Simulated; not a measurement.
# CH2B2F2O: results and run times by method

CH2B2F2O (SMILES FB1COB1F) has 8 atoms, and is taken here as neutral and with spin multiplicity 1. A run at the CCSD(T)/def2-TZVPP level (214 basis functions) took 92 s, on 2 threads of an Intel Xeon Platinum 8488C (Sapphire Rapids). Every run below took under five minutes.

Neighbour distances include: B–F 1.31 Å, C–O 1.48 Å, B–O 1.37 Å, B–C 1.59 Å. Single points, run with an electronic-structure code. Each run used 2 threads of an Intel Xeon Platinum 8488C (Sapphire Rapids).

| Method | Basis | Energy (hartree) | Correlation energy (hartree) | HOMO–LUMO gap (eV) | Dipole (D) | Wall time | Notes |
| --- | --- | --- | --- | --- | --- | --- | --- |
| BLYP-D4 | def2-TZVPP (214 functions) | −364.13254 | – | 3.76 | – | 1.5 s |  |
| revPBE-D4 | def2-TZVPP (214 functions) | −364.07832 | – | 3.72 | – | 1.4 s |  |
| B97M-V | def2-TZVPP (214 functions) | −364.11363 | – | 4.26 | – | 6.0 s |  |
| r²SCAN-D4 | def2-TZVPP (214 functions) | −364.00930 | – | 4.21 | 1.91 | 3.6 s | also forces |
| HSE06-D4 | def2-TZVPP (214 functions) | −363.78398 | – | 5.29 | – | 2.5 s |  |
| LC-ωPBE | def2-TZVPP (214 functions) | −363.95852 | – | 11.31 | – | 2.2 s |  |
| PBE0-D4 | def2-TZVPP (214 functions) | −363.80092 | – | 6.09 | – | 2.1 s |  |
| B2PLYP | def2-TZVPP (214 functions) | −363.95002 | – | – | – | 5.0 s | 6 frozen orbitals |
| MP2 | ANO-RCC-VTZP (208 functions) | −363.75216 | −1.07575 | – | – | 23 s | 6 frozen orbitals; also forces |
| RPA@PBE | def2-TZVPP (214 functions) | −363.99554 | −1.65317 | – | – | 4.8 s | 6 frozen orbitals |
| CCSD(T) | def2-TZVPP (214 functions) | −363.53768 | −1.12642 | – | – | 92 s | 6 frozen orbitals |

On like hardware and at like settings, B2PLYP/def2-TZVPP took about 3.3 times as long as BLYP-D4/def2-TZVPP, RPA@PBE/def2-TZVPP about 3.2 times and CCSD(T)/def2-TZVPP about 61 times. No ratio to BLYP-D4/def2-TZVPP is drawn for r²SCAN-D4/def2-TZVPP or MP2/ANO-RCC-VTZP, since the runs differ in settings.

The CCSD(T)/def2-TZVPP run was launched with `dft run in.yaml --threads 2 --pin off --events-out ev --progress --plain --max-ram 4352MiB`.

Each time is the wall time of a single run on a host shared with other jobs, which makes it rough. The times of the program are those of a development build of December 2026. Unless noted, its times include a search for a lower state from other starts. The results hold for the settings shown, and need not be converged.
